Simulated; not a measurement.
# What PBE and PBE0 cost for C7H21ClP2Pt

C7H21ClP2Pt has 32 atoms, and is taken here with a charge of +1 and with spin multiplicity 2. A run at the PBE0-D4/def2-SVP level (289 basis functions) finished in 42 s, on 6 threads of an Intel Xeon at 2.7 GHz. Every run below took under a minute.

Neighbour distances include: Pt–Cl 2.46 Å, Pt–P 2.30 Å, Pt–C 2.05 Å, C–P 1.82 to 1.83 Å. Single points, computed with an electronic-structure code. Settings: def2-SVP (289 functions); unrestricted; no search from other starts; core potential. Each run used 6 threads of an Intel Xeon at 2.7 GHz.

| Method | Energy (hartree) | Wall time | Notes |
| --- | --- | --- | --- |
| PBE-D4 | −1540.13754 | 27 s | started from an earlier run |
| r²SCAN-D4 | −1540.78341 | 23 s | started from an earlier run |
| PBE0-D4 | −1540.23804 | 42 s |  |

No ratio to PBE-D4 is drawn for r²SCAN-D4 or PBE0-D4, because of different settings or a start from an earlier run.

The PBE0-D4 run was launched with `dft run in.yaml --threads 6 --pin off --events-out ev --progress --plain --max-ram 7833MiB`.

Each time is the wall time of a single run on a host shared with other jobs, which makes it rough. The times of the program are those of a development build of December 2026. Results belong to these settings; their convergence is not shown here.
